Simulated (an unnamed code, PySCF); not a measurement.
# Timings for C4H4Cl2O2: CCSD(T) and more

C4H4Cl2O2 (SMILES O=C1CC(C(Cl)Cl)O1) has 12 atoms, and is taken here as neutral and with spin multiplicity 1. A run at the CCSD(T)/def2-SVP level (140 basis functions) took 29 s in the unnamed code, on 4 threads of an Arm Neoverse V2.

Neighbour distances: C–Cl 1.77 to 1.78 Å, C–O 1.18 to 1.44 Å, C–C 1.52 to 1.53 Å, C–H 1.09 Å. NMR calculations, run with PySCF 2.14.0 (with in-house routines). Settings: density fitting. Each run used 1 thread of an Arm Neoverse N1.
- PW91 (MINI, 52 functions): mean C shielding 147.5 ppm, mean H shielding 25.98 ppm, HOMO–LUMO gap 5.22 eV
- PBE0 (pcSseg-1, 170 functions; also field gradients): mean C shielding 93.9 ppm, mean H shielding 27.23 ppm, HOMO–LUMO gap 8.08 eV

Another geometry was used too. Neighbour distances: C–Cl 1.79 to 1.80 Å, C–O 1.19 to 1.45 Å, C–C 1.52 to 1.54 Å, C–H 1.10 Å. Single points, computed with the unnamed code. Hardware for each run: 4 threads of an Arm Neoverse V2.
- MP2 (def2-TZVPP, 326 functions; 16 frozen orbitals): 8.7 s; energy −1224.13640 hartree, correlation energy −1.48640 hartree
- CCSD(T) (def2-SVP, 140 functions; 16 frozen orbitals): 29 s; energy −1223.23162 hartree, correlation energy −1.25571 hartree

No ratio is drawn from the two times, since the runs differ in settings.

Neighbour distances: C–Cl 1.77 to 1.78 Å, C–O 1.18 to 1.44 Å, C–C 1.52 to 1.53 Å, C–H 1.09 Å. Single point, run with the unnamed code. Settings: def2-SVP (140 functions); no search from other starts. r²SCAN-D4 took 2.0 s on 4 threads of an Arm Neoverse V2. Result: energy −1224.93342 hartree.

The CCSD(T)/def2-SVP run was launched with `dft run input.yaml --threads 4 --pin off --max-ram 7830MiB --events-out events.jsonl --progress --plain --runs-dir runs`.

Each time is the wall time of a single run on a host shared with other jobs, which makes it rough. The times of the unnamed code are those of a development build of December 2026. Unless noted, its times include a search for a lower state from other starts. Results belong to these settings; their convergence is not shown here.
